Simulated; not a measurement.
Timings for NaAl47O72: PBEsol and HSE06

The system is a supercell of composition NaAl47O72 with a charge of +1 per cell. A run at the HSE06 level (120 atoms, 1×1×1 shifted k mesh) finished in 2.8 min, on one NVIDIA GB300 GPU and 8 threads of an Arm Neoverse V2. Every run below took under five minutes.

Cell: 120 atoms, edges of 9.548, 9.548 and 13.014 Å, angles of 90°, 90° and 120°, 8.56 Å³ per atom. Single point with forces, populations and analysis of states, computed with an electronic-structure code. Settings: plane waves to 420 eV with PAW; a 1×1×1 shifted k mesh; spin-polarised; symmetry off. HSE06 took 2.8 min on one NVIDIA GB300 GPU and 8 threads of an Arm Neoverse V2. Result: gap 0.38 eV, largest force 0.860 eV/Å, net moment 3.00 μB.

At one k point in this cell, the results of HSE06 may be off. The forces show that the atoms are well away from equilibrium.

Starting cell: 120 atoms, edges of 9.548, 9.548 and 13.014 Å, angles of 90°, 90° and 120°, 8.56 Å³ per atom. Its atoms' positions may differ from those above. Relaxation of the atoms, computed with an electronic-structure code. Further output: populations. Settings: plane waves to 420 eV with PAW; a 1×1×1 shifted k mesh; spin-polarised; symmetry off. PBEsol took 28 s on one NVIDIA GB300 GPU and 8 threads of an Arm Neoverse V2. Result: gap 0.02 eV, net moment 3.00 μB.

The HSE06 run was launched with:
    dft run in.yaml --threads 8 --pin off --max-ram 118750MiB --runs-dir r --events-out ev --progress --plain --backend cuda --devices 0,

Each time is the wall time of a single run on a shared host, where other jobs can slow it. Other jobs may have used the GPU too. The program was a development build of December 2026, and later builds may differ in speed. With spin, its times can include a search for a lower state. Gaps lie between the cell's highest filled and lowest empty level on the k mesh. The 1×1×1 mesh is coarse, and a denser one would cost more. The results hold for the settings shown, and need not be converged.
